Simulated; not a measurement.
# What PBE and HSE06 cost for Ga32Sb3As29

The system is a periodic cell of composition Ga32Sb3As29. A run at the HSE06 level (64 atoms, 1×1×1 k mesh) took 59 s, on one NVIDIA GB300 GPU and 8 threads of an Arm Neoverse V2. Every run below took under five minutes.

Cell: 64 atoms, edges of 11.404 Å, angles of 90°, 23.18 Å³ per atom. Single points with forces, populations and analysis of states, computed with an electronic-structure code. Settings: a 1×1×1 k mesh; no spin polarisation. Each run used one NVIDIA GB300 GPU and 8 threads of an Arm Neoverse V2.
- PBE (plane waves to 420 eV with PAW): 4.5 s; gap 0.24 eV, largest force 0.043 eV/Å
- r²SCAN (plane waves to 500 eV with PAW): 7.8 s; gap 0.70 eV, largest force 0.040 eV/Å
- HSE06 (plane waves to 420 eV with PAW): 59 s; gap 1.15 eV, largest force 0.052 eV/Å

No ratio to PBE is drawn for r²SCAN or HSE06, because of different settings or a GPU on a shared host. The gap is 0.91 eV wider with HSE06 than with PBE.

The HSE06 run was launched with `dft run in.yaml --threads 8 --pin off --max-ram 118750MiB --runs-dir r --events-out ev --progress --plain --backend cuda --devices 0,`.

Each time is the wall time of a single run on a shared host, where other jobs can slow it. Other jobs may have used the GPU too. The times of the program are those of a development build of December 2026. Gaps are read on the k mesh, which can miss the band edges. Results belong to these settings; their convergence is not shown here.
